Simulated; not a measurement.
# C2H6In: results and run times by method

C2H6In has 9 atoms, and is taken here with a charge of −1 and with spin multiplicity 1. A run at the r²SCAN-D4/def2-SVPD level (120 basis functions) finished in 1.8 s, on 2 threads of an Arm Neoverse V2. Every run below took under ten seconds.

Neighbour distances: In–C 2.42 Å, C–C 1.33 Å, C–H 1.09 to 1.11 Å. No bond of normal length joins C2H3In, H, H and H, which come within 0.86 Å. Single points, computed with an electronic-structure code. Each one ran with 2 threads of an Arm Neoverse V2.

| Method | Basis | Energy (hartree) | Wall time | Notes |
| --- | --- | --- | --- | --- |
| r²SCAN-D4 | def2-SVPD (120 functions) | −269.82468 | 1.8 s | no search from other starts; core potential |
| HF | STO-3G (43 functions) | −5760.76877 | 0.24 s |  |

No cost ratio is given, since the runs differ in settings.

The r²SCAN-D4/def2-SVPD run was launched with `dft run input.yaml --threads 2 --pin off --max-ram 4350MiB --events-out events.jsonl --progress --plain --runs-dir runs`.

Times are wall-clock times, each measured once on a host shared with other jobs, which makes it rough. The program was a development build of December 2026, and later builds may differ in speed. Unless noted, its times include a search for a lower state from other starts. The results hold for the settings shown, and need not be converged.
